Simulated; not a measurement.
How long does CCSD(T) take for BeAlH?

BeAlH has 3 atoms, and is taken here with a charge of +1 and with spin multiplicity 2. A run at the CCSD(T)/def2-QZVPP level (136 basis functions) took 7.5 s, on 4 threads of an Arm Neoverse V2. Every run below took under a minute.

Neighbour distances: Be–Al 2.32 Å, Al–H 1.89 Å. Single points, computed with an electronic-structure code.

Method     Basis                       Energy (hartree)  Correlation energy (hartree)  Wall time  Hardware                         Notes
PBE        cc-pVDZ (37 functions)      −257.22502        –                             2.8 s      1 thread, Intel Xeon at 2.5 GHz  unrestricted
r²SCAN     def2-QZVPP (136 functions)  −257.37038        –                             9.0 s      1 thread, Arm Neoverse V2        unrestricted
HF         cc-pVDZ (37 functions)      −256.79724        –                             4.2 s      1 thread, Intel Xeon at 2.5 GHz  unrestricted
B3LYP      cc-pVDZ (37 functions)      −257.42394        –                             4.5 s      1 thread, Intel Xeon at 2.5 GHz  unrestricted
CAM-B3LYP  cc-pVDZ (37 functions)      −257.37453        –                             5.5 s      1 thread, Intel Xeon at 2.5 GHz  unrestricted
r²SCANh    cc-pVDZ (37 functions)      −257.35168        –                             9.0 s      1 thread, Intel Xeon at 2.5 GHz  unrestricted
B2PLYP     cc-pVDZ (37 functions)      −257.25546        –                             7.0 s      1 thread, Intel Xeon at 2.5 GHz  6 frozen orbitals; unrestricted
RPA@PBE    cc-pVDZ (37 functions)      −256.95793        −0.17334                      5.5 s      1 thread, Intel Xeon at 2.5 GHz  6 frozen orbitals; unrestricted
CCSD(T)    def2-TZVPP (75 functions)   −256.89987        −0.09863                      3.7 s      1 thread, AMD EPYC 7R13 (Zen 3)  6 frozen orbitals; unrestricted
CCSD(T)    def2-QZVPP (136 functions)  −256.91291        −0.10364                      7.5 s      4 threads, Arm Neoverse V2       6 frozen orbitals; unrestricted
CCSDT(Q)   cc-pVDZ (37 functions)      −256.88946        −0.09222                      24 s       1 thread, Intel Xeon at 2.5 GHz  6 frozen orbitals; unrestricted
full CI    cc-pVDZ (37 functions)      −256.88948        –                             31 s       1 thread, Intel Xeon at 2.5 GHz  6 frozen orbitals; restricted open-shell

No ratio to PBE/cc-pVDZ is drawn for the higher levels, because of different hardware or settings or searches for a lower state. The T1 diagnostic reaches 0.060, so coupled cluster is less dependable here than usual. A busy host probably lengthened several of these runs.

The CCSD(T)/def2-QZVPP run was launched with:
    dft run in.yaml --threads 4 --pin off --events-out ev --progress --plain --max-ram 9574MiB

Times are wall-clock times, each measured once on a shared host, where other jobs can slow it. The program was a development build of December 2026, and later builds may differ in speed. Unless noted, its times include a search for a lower state from other starts. Results belong to these settings; their convergence is not shown here.
